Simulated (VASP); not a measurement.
# Re8 at 2 levels of theory: results, times and hardware

The system is a supercell of composition Re8. A run at the r²SCAN+rVV10 level (8 atoms, 23×23×6 k mesh) needed 33 min in VASP, with 2 MPI ranks on an Intel Xeon 6975P-C (Granite Rapids).

Cell: 8 atoms, edges of 2.776, 2.776 and 17.902 Å, angles of 90°, 90° and 120°, 14.93 Å³ per atom. Single point with forces and stress, run with VASP 6.6.1. Settings: plane waves to 520 eV with PAW (Re); a 19×19×5 k mesh; no spin polarisation. PBE took 4.7 min with 2 MPI ranks on an Intel Xeon Platinum 8488C (Sapphire Rapids). Result: no gap, pressure −0.1 GPa.

Another structure of this composition: 8 atoms, edges of 2.758, 2.758 and 17.818 Å, angles of 90°, 90° and 120°, 14.68 Å³ per atom. Single point with forces, stress and fields on a grid, computed with VASP 6.6.1. Settings: plane waves to 520 eV with PAW (Re); a 23×23×6 k mesh; no spin polarisation. r²SCAN+rVV10 took 33 min with 2 MPI ranks on an Intel Xeon 6975P-C (Granite Rapids). Result: no gap, pressure −0.7 GPa.

A busy host probably lengthened the run of r²SCAN+rVV10.

The r²SCAN+rVV10 run was launched with `mpirun -np 2 vasp_std > vasp.out`.

Each time is the wall time of a single run on a shared host, where other jobs can slow it. The results hold for the settings shown, and need not be converged.
